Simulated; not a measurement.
# How long does CCSDTQ take for TiN?

TiN has 2 atoms, and is taken here with a charge of +1 and with spin multiplicity 3, which need not be its ground state. A run at the CCSDTQ/def2-SVP level (45 basis functions) finished in 72 s, on one NVIDIA H100 GPU and 2 threads of an AMD EPYC 7R13 (Zen 3).

Neighbour distances: Ti–N 1.61 Å. The geometry need not be a minimum. Single points, run with an electronic-structure code.

| Method | Basis | Energy (hartree) | Correlation energy (hartree) | Wall time | Hardware | Notes |
| --- | --- | --- | --- | --- | --- | --- |
| PBE | def2-TZVPP (95 functions) | −903.55995 | – | 3.0 s | 1 × NVIDIA H100 + 2 threads, AMD EPYC 7R13 (Zen 3) | unrestricted |
| r²SCAN | def2-TZVPP (95 functions) | −903.78264 | – | 2.2 s | 1 × NVIDIA H100 + 2 threads, AMD EPYC 7R13 (Zen 3) | unrestricted |
| HF | def2-TZVPP (95 functions) | −902.53327 | – | 16 s | 1 thread, AMD EPYC 7R13 (Zen 3) | unrestricted |
| HSE06 | def2-TZVPP (95 functions) | −903.56143 | – | 2.7 s | 1 × NVIDIA H100 + 2 threads, AMD EPYC 7R13 (Zen 3) | unrestricted |
| PBE0 | def2-TZVPP (95 functions) | −903.57174 | – | 1.9 s | 1 × NVIDIA H100 + 2 threads, AMD EPYC 7R13 (Zen 3) | unrestricted |
| ωB97M-V | def2-TZVPP (95 functions) | −903.76104 | – | 4.1 s | 1 × NVIDIA H100 + 2 threads, AMD EPYC 7R13 (Zen 3) | unrestricted |
| B2PLYP | def2-TZVPP (95 functions) | −903.55841 | – | 3.3 s | 1 × NVIDIA H100 + 2 threads, AMD EPYC 7R13 (Zen 3) | 10 frozen orbitals; unrestricted |
| RPA@PBE | def2-TZVPP (95 functions) | −902.94548 | −0.45990 | 4.0 s | 1 × NVIDIA H100 + 2 threads, AMD EPYC 7R13 (Zen 3) | 10 frozen orbitals; unrestricted |
| MRCISD+Q(4,4) | def2-SVP (45 functions) | −902.59163 | – | 8.5 s | 1 thread, AMD EPYC 7R13 (Zen 3) | frozen core; restricted open-shell |
| CCSD(T) | def2-TZVPP (95 functions) | −902.82662 | −0.30455 | 33 s | 1 × NVIDIA H100 + 2 threads, AMD EPYC 7R13 (Zen 3) | 10 frozen orbitals; restricted open-shell |
| CCSDT(Q) | def2-TZVPP (95 functions) | −902.82623 | −0.30416 | 19 s | 1 × NVIDIA H100 + 2 threads, AMD EPYC 7R13 (Zen 3) | 10 frozen orbitals; restricted open-shell |
| CCSDTQ | def2-SVP (45 functions) | −902.60763 | −0.26338 | 72 s | 1 × NVIDIA H100 + 2 threads, AMD EPYC 7R13 (Zen 3) | 10 frozen orbitals; restricted open-shell |

No ratio to PBE/def2-TZVPP is drawn for the higher levels, because of different hardware or settings or searches for a lower state. ⟨S²⟩ of the unrestricted determinant reaches 2.44, against 2.00 for a pure spin state. CCSDT(Q)/def2-TZVPP lies 0.39 millihartree above CCSD(T)/def2-TZVPP. The T1 diagnostic reaches 0.047, so coupled cluster is less dependable here than usual.

The CCSDTQ/def2-SVP run was launched with `dft run in.yaml --threads 2 --pin off --events-out ev --progress --plain --max-ram 16896MiB --backend cuda --devices 0, --max-vram 18GiB`.

Each time is the wall time of a single run on a shared host, where other jobs can slow it. Other jobs may have used the GPU too. The times of the program are those of a development build of December 2026. Unless noted, its times include a search for a lower state from other starts. Results belong to these settings; their convergence is not shown here.
